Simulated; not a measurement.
# How long does r²SCAN take for HgIn2Te4?

The system is a crystal of composition HgIn2Te4. A relaxation of cell and atoms at the r²SCAN+rVV10 level (7 atoms, 6×6×6 k mesh) took 3.6 min, on 2 threads of an AMD EPYC 7R13 (Zen 3). Every run below took under five minutes.

Starting cell: 7 atoms, space group I4/mmm, edges of 8.420 Å, angles of 141.2°, 141.2° and 56°, 33.21 Å³ per atom. Relaxation of cell and atoms, computed with an electronic-structure code. Further output: fields on a grid. Settings: plane waves to 500 eV with PAW; a 6×6×6 k mesh; no spin polarisation. r²SCAN+rVV10 took 3.6 min on 2 threads of an AMD EPYC 7R13 (Zen 3). Result: relaxed volume 34.01 Å³/atom, no gap.

Starting cell: 14 atoms, space group P1, edges of 8.321, 16.822 and 8.386 Å, angles of 140.9°, 140.3° and 57.3°, 33.47 Å³ per atom. Relaxation of cell and atoms, computed with an electronic-structure code. Settings: plane waves to 420 eV with PAW; a 4×4×4 k mesh; no spin polarisation. PBEsol took 3.0 min on one NVIDIA H100 GPU and 2 threads of an AMD EPYC 7R13 (Zen 3). Result: relaxed volume 32.07 Å³/atom, no gap.

The r²SCAN+rVV10 run was launched with `dft run input.yaml --threads 2 --pin off --max-ram 20275MiB --backend cpu --events-out ev --progress --plain --runs-dir out`.

Times are wall-clock times, each measured once on a host shared with other jobs, which makes it rough. Other jobs may have used the GPU too. The times of the program are those of a development build of December 2026. Results belong to these settings; their convergence is not shown here.
